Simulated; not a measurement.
# How long does CCSD(T) take for CH4ClSn?

CH4ClSn has 7 atoms, and is taken here with a charge of +1 and with spin multiplicity 1. A run at the CCSD(T)/def2-TZVPP level (179 basis functions) needed 65 s, on 2 threads of an Arm Neoverse V1. Every run below took under five minutes.

Neighbour distances: Sn–Cl 2.62 Å, C–Cl 1.81 Å, Sn–H 1.77 Å, C–H 1.09 Å. Single points, run with an electronic-structure code. Settings: def2-TZVPP (179 functions); core potential. Each run used 2 threads of an Arm Neoverse V1.

| Method | Energy (hartree) | Correlation energy (hartree) | HOMO–LUMO gap (eV) | Wall time | Notes |
| --- | --- | --- | --- | --- | --- |
| PBE-D4 | −714.52839 | – | – | 2.1 s |  |
| r²SCAN-D4 | −714.79242 | – | – | 5.0 s |  |
| B3LYP-D4 | −714.87594 | – | – | 2.9 s |  |
| PBE0-D4 | −714.57780 | – | 4.48 | 3.0 s |  |
| ωB97M-V | −714.66991 | – | – | 9.5 s |  |
| CCSD(T) | −713.54764 | −0.71681 | – | 65 s | 10 frozen orbitals |

With matching settings and hardware, r²SCAN-D4 took about 2.4 times as long as PBE-D4, ωB97M-V about 4.5 times and CCSD(T) about 31 times.

The CCSD(T) run was launched with `dft run in.yaml --threads 2 --pin off --events-out ev --progress --plain --max-ram 4352MiB`.

Times are wall-clock times, each measured once on a host shared with other jobs, which makes it rough. The program was a development build of December 2026, and later builds may differ in speed. Unless noted, its times include a search for a lower state from other starts. The results hold for the settings shown, and need not be converged.
